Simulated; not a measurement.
# How long does CCSD(T) take for Mg2O?

Mg2O has 3 atoms, and is taken here as neutral and with spin multiplicity 5, which need not be its ground state. A run at the CCSD(T)/def2-TZVPP level (95 basis functions) needed 8.5 s, on 2 threads of an AMD EPYC 7R13 (Zen 3), building on an earlier run. Every run below took under a minute.

Neighbour distances: Mg–Mg 3.37 Å, Mg–O 2.05 Å. Single points, run with an electronic-structure code. Settings: unrestricted; no search from other starts. Hardware for each run: 2 threads of an AMD EPYC 7R13 (Zen 3).

| Method | Basis | Energy (hartree) | Correlation energy (hartree) | Wall time | Notes |
| --- | --- | --- | --- | --- | --- |
| PBE-D4 | def2-TZVP (95 functions) | −474.95376 | – | 2.4 s | started from an earlier run |
| revPBE-D4 | def2-TZVP (95 functions) | −475.17437 | – | 2.0 s | started from an earlier run |
| B97M-V | def2-TZVP (95 functions) | −475.15604 | – | 10 s | started from an earlier run |
| r²SCAN-D4 | def2-TZVP (95 functions) | −475.19716 | – | 4.7 s | started from an earlier run |
| HF | STO-3G (23 functions) | −467.70714 | – | 0.25 s |  |
| B3LYP-D4 | def2-TZVP (95 functions) | −475.31984 | – | 2.5 s | started from an earlier run |
| HSE06-D4 | def2-TZVP (95 functions) | −474.97786 | – | 2.6 s | started from an earlier run |
| LC-ωPBE | def2-TZVP (95 functions) | −475.07457 | – | 2.9 s | started from an earlier run |
| MP2 | def2-TZVP (95 functions) | −474.59054 | −0.53387 | 0.81 s | 3 frozen orbitals; started from an earlier run |
| RPA@PBE | def2-TZVP (95 functions) | −474.90236 | −0.87589 | 1.7 s | 3 frozen orbitals; started from an earlier run |
| CCSD(T) | def2-TZVPP (95 functions) | −474.62583 | −0.56915 | 8.5 s | 3 frozen orbitals; started from an earlier run |

No ratio to PBE-D4/def2-TZVP is drawn for the higher levels, because of different settings or a start from an earlier run.

The CCSD(T)/def2-TZVPP run was launched with `dft run in.yaml --threads 2 --pin off --events-out ev --progress --plain --max-ram 22528MiB --backend cpu`.

Each time is the wall time of a single run on a host shared with other jobs, which makes it rough. The program was a development build of December 2026, and later builds may differ in speed. The results hold for the settings shown, and need not be converged.
